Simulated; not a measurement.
How long does CCSD(T) take for C5H6N2OSi?

C5H6N2OSi (SMILES O=Cc1cncnc1[SiH3]) has 15 atoms, and is taken here as neutral and with spin multiplicity 1. A run at the CCSD(T)/def2-SVP level (160 basis functions) finished in 96 s, on 2 threads of an Intel Xeon at 2.7 GHz. Every run below took under five minutes.

Neighbour distances include: Si–C 1.92 Å, C–O 1.21 Å, C–N 1.33 to 1.34 Å, C–C 1.40 to 1.47 Å. Single points, run with an electronic-structure code. Each one ran with 2 threads of an Intel Xeon at 2.7 GHz.

Method   Basis                       Energy (hartree)  Correlation energy (hartree)  Wall time  Notes
MP2      def2-TZVPP (374 functions)  −667.16860        −1.50834                      32 s       13 frozen orbitals
CCSD(T)  def2-SVP (160 functions)    −666.46139        −1.33169                      96 s       13 frozen orbitals

No cost ratio is given, since the runs differ in settings.

Another geometry was used too. Neighbour distances include: Si–C 1.90 Å, C–O 1.21 Å, C–N 1.32 to 1.33 Å, C–C 1.39 to 1.45 Å. Single point, run with an electronic-structure code. Settings: def2-SVP (160 functions); no search from other starts. r²SCAN-D4 took 3.9 s on 2 threads of an Intel Xeon at 2.7 GHz. Result: energy −667.72783 hartree, HOMO–LUMO gap 2.76 eV.

The CCSD(T)/def2-SVP run was launched with:
    dft run input.yaml --threads 2 --pin off --max-ram 5220MiB --events-out events.jsonl --progress --plain --runs-dir runs

Times are wall-clock times, each measured once on a shared host, where other jobs can slow it. The program was a development build of December 2026, and later builds may differ in speed. Unless noted, its times include a search for a lower state from other starts. The results hold for the settings shown, and need not be converged.
